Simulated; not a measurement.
How long does CCSD(T) take for Si2H5O2?

Si2H5O2 (SMILES O[SiH]O[SiH3]) has 9 atoms, and is taken here as neutral and with spin multiplicity 2. A run at the CCSD(T)/def2-TZVPP level (216 basis functions) needed 4.5 s, on one NVIDIA H100 GPU and 2 threads of an AMD EPYC 7R13 (Zen 3).

Neighbour distances: Si–O 1.64 Å, Si–H 1.48 to 1.49 Å, O–H 0.96 Å. Single points, run with an electronic-structure code. Settings: unrestricted.

Method     Basis                        Energy (hartree)  Correlation energy (hartree)  Dipole (D)  Wall time  Hardware                                            Notes
BLYP-D4    def2-TZVPP (216 functions)   −732.58906        –                             –           3.0 s      2 threads, AMD EPYC 7R13 (Zen 3)
revPBE-D4  def2-TZVPP (216 functions)   −732.44663        –                             –           3.0 s      2 threads, AMD EPYC 7R13 (Zen 3)
B97M-V     def2-TZVPP (216 functions)   −732.40968        –                             –           13 s       2 threads, AMD EPYC 7R13 (Zen 3)
r²SCAN-D4  def2-TZVPP (216 functions)   −732.48456        –                             1.33        7.0 s      2 threads, AMD EPYC 7R13 (Zen 3)                    also forces
HSE06-D4   def2-TZVPP (216 functions)   −732.18202        –                             –           5.0 s      2 threads, AMD EPYC 7R13 (Zen 3)
LC-ωPBE    def2-TZVPP (216 functions)   −732.33753        –                             –           5.5 s      2 threads, AMD EPYC 7R13 (Zen 3)
PBE0-D4    def2-TZVPP (216 functions)   −732.20253        –                             –           6.5 s      2 threads, AMD EPYC 7R13 (Zen 3)
PBE-QIDH   def2-TZVPP (216 functions)   −732.01118        –                             –           7.5 s      2 threads, AMD EPYC 7R13 (Zen 3)                    12 frozen orbitals
MP2        cc-pV(Q+d)Z (388 functions)  −731.48077        −0.75602                      –           3.5 s      1 × NVIDIA H100 + 2 threads, AMD EPYC 7R13 (Zen 3)  12 frozen orbitals
RPA@PBE    def2-TZVPP (216 functions)   −731.80921        −1.17013                      –           9.6 s      2 threads, AMD EPYC 7R13 (Zen 3)                    12 frozen orbitals
CCSD(T)    def2-TZVPP (216 functions)   −731.45830        −0.75764                      –           4.5 s      1 × NVIDIA H100 + 2 threads, AMD EPYC 7R13 (Zen 3)  12 frozen orbitals

No ratio to BLYP-D4/def2-TZVPP is drawn for the higher levels, because of different hardware or settings or searches for a lower state.

The CCSD(T)/def2-TZVPP run was launched with:
    dft run in.yaml --threads 2 --pin off --events-out ev --progress --plain --max-ram 22528MiB --backend cuda --devices 0, --max-vram 18GiB

Each time is the wall time of a single run on a host shared with other jobs, which makes it rough. Other jobs may have used the GPU too. The program was a development build of December 2026, and later builds may differ in speed. Unless noted, its times include a search for a lower state from other starts. The results hold for the settings shown, and need not be converged.
